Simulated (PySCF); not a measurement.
# The cost of calculations on C8H8O4

C8H8O4 (SMILES O=C(O)Cc1cc(O)ccc1O) has 20 atoms, and is taken here as neutral and with spin multiplicity 1. An NMR calculation at the B3LYP/pcSseg-1 level (244 basis functions) finished in 66 s in PySCF, on 1 thread of an Intel Xeon Platinum 8259CL (Cascade Lake). Every run below took under five minutes.

Neighbour distances: C–O 1.21 to 1.36 Å, C–C 1.38 to 1.52 Å, O–H 0.96 to 0.97 Å, C–H 1.08 to 1.09 Å. NMR calculations, computed with PySCF 2.14.0 (with in-house routines). Settings: pcSseg-1 (244 functions); density fitting. Hardware for each run: 1 thread of an Intel Xeon Platinum 8259CL (Cascade Lake).

| Method | Mean C shielding (ppm) | Mean H shielding (ppm) | HOMO–LUMO gap (eV) | Wall time |
| --- | --- | --- | --- | --- |
| PBE | 56.8 | 26.04 | 3.30 | 2.1 min |
| B3LYP | 52.9 | 26.19 | 4.91 | 66 s |
| PBE0 | 58.9 | 26.01 | 5.33 | 94 s |

With matching settings and hardware, PBE0 took about 0.75 times as long as PBE. A ratio under one can come from fewer iterations or a quieter host.

Times are wall-clock times, each measured once on a shared host, where other jobs can slow it. Results belong to these settings; their convergence is not shown here.
